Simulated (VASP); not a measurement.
# How long does r²SCAN take for Ni2InO4?

The system is a crystal of composition Ni2InO4. A run at the r²SCAN level (14 atoms, 7×7×7 k mesh) took 25 min in VASP, with 1 MPI rank on an AMD EPYC (Zen 5).

Cell: 14 atoms, space group Fd-3m, edges of 5.943 Å, angles of 60°, 10.60 Å³ per atom. Single point with forces, stress and fields on a grid, computed with VASP 6.6.1. Settings: plane waves to 660 eV with PAW (In_d, Ni, O); a 7×7×7 k mesh; no spin polarisation. r²SCAN took 25 min with 1 MPI rank on an AMD EPYC (Zen 5). Result: no gap, pressure 39.7 GPa, largest force 13.885 eV/Å.

The forces show that the atoms are well away from equilibrium. The time of r²SCAN includes a first step with PBE, which took 8.6 min.

Another cell: 14 atoms, space group Fd-3m, edges of 5.929 Å, angles of 60°, 10.53 Å³ per atom. Single point with forces, stress and populations, run with VASP 6.6.1. Settings: plane waves to 600 eV with PAW (In_d, Ni, O); a 5×5×5 k mesh; spin-polarised. PBE took 8.2 min with 1 MPI rank on an AMD EPYC (Zen 3). Result: no gap, pressure 49.1 GPa, largest force 14.139 eV/Å, net moment 6.00 μB.

The forces show that the atoms are well away from equilibrium.

Each step of the r²SCAN run was launched with `mpirun -np 1 vasp_std > vasp.out`.

Each time is the wall time of a single run on a host shared with other jobs, which makes it rough. The results hold for the settings shown, and need not be converged.
